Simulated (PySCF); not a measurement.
# C6H5BCl2: results and run times by method

C6H5BCl2 (SMILES C=C1C=C(B(Cl)Cl)C1=C) has 14 atoms, and is taken here as neutral and with spin multiplicity 1. An NMR calculation at the PBE0/pcSseg-1 level (192 basis functions) needed 31 s in PySCF, on 1 thread of an Arm Neoverse V2. Every run below took under a minute.

Neighbour distances: B–Cl 1.72 to 1.73 Å, C–C 1.32 to 1.49 Å, B–C 1.53 Å, C–H 1.07 to 1.08 Å. NMR calculations, run with PySCF 2.14.0 (with in-house routines). Settings: density fitting. Each one ran with 1 thread of an Arm Neoverse V2.
- PBE0 (pcSseg-1, 192 functions; also field gradients and a triplet excitation): 31 s; mean C shielding 43.0 ppm, mean H shielding 25.65 ppm, HOMO–LUMO gap 4.52 eV
- X3LYP (ANO-RCC-VDZP, 159 functions): 37 s; mean C shielding 48.6 ppm, mean H shielding 25.82 ppm, HOMO–LUMO gap 4.25 eV

No cost ratio is given, since the runs differ in settings.

Each time is the wall time of a single run on a shared host, where other jobs can slow it. Results belong to these settings; their convergence is not shown here.
